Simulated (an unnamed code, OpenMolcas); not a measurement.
Timings for CH7AlOSi: PBE, CCSD(T) and more

CH7AlOSi has 11 atoms, and is taken here with a charge of +1 and with spin multiplicity 2. A run at the CCSD(T)/cc-pVDZ level (99 basis functions) finished in 2.5 min in the unnamed code, on 1 thread of an Arm Neoverse V1. Every run below took under five minutes.

Neighbour distances include: Si–O 1.62 Å, Al–O 1.69 Å, Al–C 1.94 Å, Si–H 1.49 Å. Single points, computed with the unnamed code. Settings: cc-pVDZ (99 functions); unrestricted. Hardware for each run: 1 thread of an Arm Neoverse V1.

Method     Energy (hartree)  Correlation energy (hartree)  Wall time  Notes
BLYP       −649.14045        –                             22 s
PBE        −648.74796        –                             23 s
r²SCAN     −649.06757        –                             53 s
HF         −647.39244        –                             15 s
B3LYP      −649.22639        –                             29 s
CAM-B3LYP  −649.12319        –                             35 s
PBE0       −648.80285        –                             28 s
B2PLYP     −648.80744        –                             31 s       12 frozen orbitals
MP2        −647.86300        −0.47056                      16 s       12 frozen orbitals
CCSD(T)    −647.93803        −0.54560                      2.5 min    12 frozen orbitals

No ratio to PBE is drawn for the higher levels, because of different settings or searches for a lower state. MP2 gives 86 % of the correlation energy of CCSD(T). The T1 diagnostic reaches 0.054, so coupled cluster is less dependable here than usual.

The geometry is the same as above. Single points, computed with OpenMolcas 26.06. Settings: cc-pVDZ (99 functions); unrestricted. Each run used 1 thread of an Intel Xeon 6975P-C (Granite Rapids).

Method  Energy (hartree)
PBE     −648.74796
r²SCAN  −649.06760
HF      −647.39244
B3LYP   −649.22639

The CCSD(T) run was launched with:
    dft run job.yaml --threads 1 --pin off --max-ram 3480MiB --events-out events.jsonl --progress --plain --runs-dir runs

Each time is the wall time of a single run on a host shared with other jobs, which makes it rough. The times of the unnamed code are those of a development build of December 2026. Unless noted, its times include a search for a lower state from other starts. The results hold for the settings shown, and need not be converged.
